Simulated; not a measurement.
Ti2O3 at 9 levels of theory: results, times and hardware

Ti2O3 has 5 atoms, and is taken here with a charge of +1 and with spin multiplicity 2. A run at the CCSD(T)/def2-SVP level (104 basis functions) took 17 s, on 4 threads of an Arm Neoverse V2, building on an earlier run. Every run below took under a minute.

Neighbour distances: Ti–Ti 2.71 Å, Ti–O 1.57 to 1.90 Å. Single points, run with an electronic-structure code. Settings: unrestricted; no search from other starts. Each run used 4 threads of an Arm Neoverse V2.

Method        Basis                      Energy (hartree)  Correlation energy (hartree)  Wall time  Notes
PBE-D4        def2-TZVP (183 functions)  −1924.02037       –                             3.8 s      started from an earlier run
r²SCAN-D4     def2-TZVP (183 functions)  −1924.50672       –                             11 s       started from an earlier run
HF            6-31G (81 functions)       −1921.10706       –                             1.4 s
B3LYP-D4      6-31G (81 functions)       −1924.39868       –                             3.4 s
CAM-B3LYP-D4  def2-TZVP (183 functions)  −1924.62745       –                             15 s       started from an earlier run
PBE0-D4       def2-TZVP (183 functions)  −1924.00151       –                             14 s       started from an earlier run
MP2           def2-TZVP (183 functions)  −1922.87798       −1.45912                      5.5 s      13 frozen orbitals; started from an earlier run
RPA@PBE       def2-TZVP (183 functions)  −1923.40498       −2.15857                      7.0 s      13 frozen orbitals; started from an earlier run
CCSD(T)       def2-SVP (104 functions)   −1922.10212       −1.19147                      17 s       13 frozen orbitals; started from an earlier run

On like hardware and at like settings, B3LYP-D4/6-31G took about 2.4 times as long as HF/6-31G. No ratio to HF/6-31G is drawn for the other higher levels, since the runs differ in settings.

The CCSD(T)/def2-SVP run was launched with:
    dft run in.yaml --threads 4 --pin off --events-out ev --progress --plain --max-ram 4787MiB

Each time is the wall time of a single run on a host shared with other jobs, which makes it rough. The program was a development build of December 2026, and later builds may differ in speed. The results hold for the settings shown, and need not be converged.
